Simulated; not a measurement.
# How long does CCSD(T) take for C2H4BClO?

C2H4BClO (SMILES BC(=O)CCl) has 9 atoms, and is taken here as neutral and with spin multiplicity 1. A run at the CCSD(T)/def2-TZVPP level (222 basis functions) finished in 1.9 min, on 2 threads of an Arm Neoverse V2. Every run below took under five minutes.

Neighbour distances include: C–Cl 1.80 Å, C–O 1.20 Å, C–C 1.53 Å, B–C 1.59 Å. Single points, run with an electronic-structure code. Each run used 2 threads of an Arm Neoverse V2.

| Method | Basis | Energy (hartree) | Correlation energy (hartree) | HOMO–LUMO gap (eV) | Dipole (D) | Wall time | Notes |
| --- | --- | --- | --- | --- | --- | --- | --- |
| LDA | def2-TZVPP (222 functions) | −635.89746 | – | 3.53 | – | 1.4 s |  |
| BLYP-D4 | def2-TZVPP (222 functions) | −638.88974 | – | 3.66 | – | 2.5 s |  |
| B97M-V | def2-TZVPP (222 functions) | −638.80368 | – | 4.31 | – | 12 s |  |
| r²SCAN-D4 | def2-TZVPP (222 functions) | −638.80363 | – | 4.10 | 2.59 | 6.0 s | also forces |
| HSE06-D4 | def2-TZVPP (222 functions) | −638.55877 | – | 5.42 | – | 3.6 s |  |
| PBE0-D4 | def2-TZVPP (222 functions) | −638.57657 | – | 6.22 | – | 3.2 s |  |
| ωB97X-V | def2-TZVPP (222 functions) | −638.81310 | – | 10.92 | – | 9.0 s |  |
| PBE-QIDH | def2-TZVPP (222 functions) | −638.45724 | – | – | – | 6.0 s | 9 frozen orbitals |
| MP2 | def2-QZVPP (418 functions) | −638.08116 | −0.90842 | – | – | 22 s | 9 frozen orbitals |
| RPA@PBE | def2-TZVPP (222 functions) | −638.47206 | −1.38166 | – | – | 7.0 s | 9 frozen orbitals |
| CCSD(T) | def2-TZVPP (222 functions) | −638.07443 | −0.92236 | – | – | 1.9 min | 9 frozen orbitals |

With matching settings and hardware, PBE-QIDH/def2-TZVPP took about 4.3 times as long as LDA/def2-TZVPP, RPA@PBE/def2-TZVPP about 5.0 times and CCSD(T)/def2-TZVPP about 82 times. No ratio to LDA/def2-TZVPP is drawn for r²SCAN-D4/def2-TZVPP or MP2/def2-QZVPP, since the runs differ in settings.

The CCSD(T)/def2-TZVPP run was launched with `dft run in.yaml --threads 2 --pin off --events-out ev --progress --plain --max-ram 4352MiB`.

Each time is the wall time of a single run on a host shared with other jobs, which makes it rough. The program was a development build of December 2026, and later builds may differ in speed. Unless noted, its times include a search for a lower state from other starts. The results hold for the settings shown, and need not be converged.
